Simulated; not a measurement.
What PBE and CCSD(T) cost for TlH2

TlH2 has 3 atoms, and is taken here as neutral and with spin multiplicity 4, which need not be its ground state. A run at the CCSD(T)/def2-TZVPP level (78 basis functions) finished in 1.4 s, on 4 threads of an Intel Xeon at 2.8 GHz, building on an earlier run. Every run below took under ten seconds.

Neighbour distances: Tl–H 1.94 Å. Single points, run with an electronic-structure code. Settings: unrestricted; no search from other starts; core potential; started from an earlier run. Hardware for each run: 4 threads of an Intel Xeon at 2.8 GHz.

Method      Basis                      Energy (hartree)  Correlation energy (hartree)  Wall time  Notes
BLYP-D4     def2-TZVP (62 functions)   −173.49379        –                             0.40 s
PBE-D4      def2-TZVP (62 functions)   −173.54946        –                             0.40 s
B97M-V      def2-TZVP (62 functions)   −173.50144        –                             1.2 s
r²SCAN-D4   def2-TZVP (62 functions)   −173.60380        –                             0.75 s
HSE06-D4    def2-TZVP (62 functions)   −173.51448        –                             0.50 s
r²SCAN0-D4  def2-TZVP (62 functions)   −173.54528        –                             0.75 s
ωB97M-V     def2-TZVP (62 functions)   −173.41775        –                             1.2 s
MP2         def2-TZVP (62 functions)   −172.85652        −0.35149                      0.35 s     4 frozen orbitals
RPA@PBE     def2-TZVP (62 functions)   −172.96520        −0.48272                      0.65 s     4 frozen orbitals
CCSD(T)     def2-TZVPP (78 functions)  −172.85482        −0.34928                      1.4 s      4 frozen orbitals

No ratio to PBE-D4/def2-TZVP is drawn for the higher levels, because of different settings or a start from an earlier run.

The CCSD(T)/def2-TZVPP run was launched with:
    dft run in.yaml --threads 4 --pin off --events-out ev --progress --plain --max-ram 3916MiB

Each time is the wall time of a single run on a shared host, where other jobs can slow it. The program was a development build of December 2026, and later builds may differ in speed. Results belong to these settings; their convergence is not shown here.
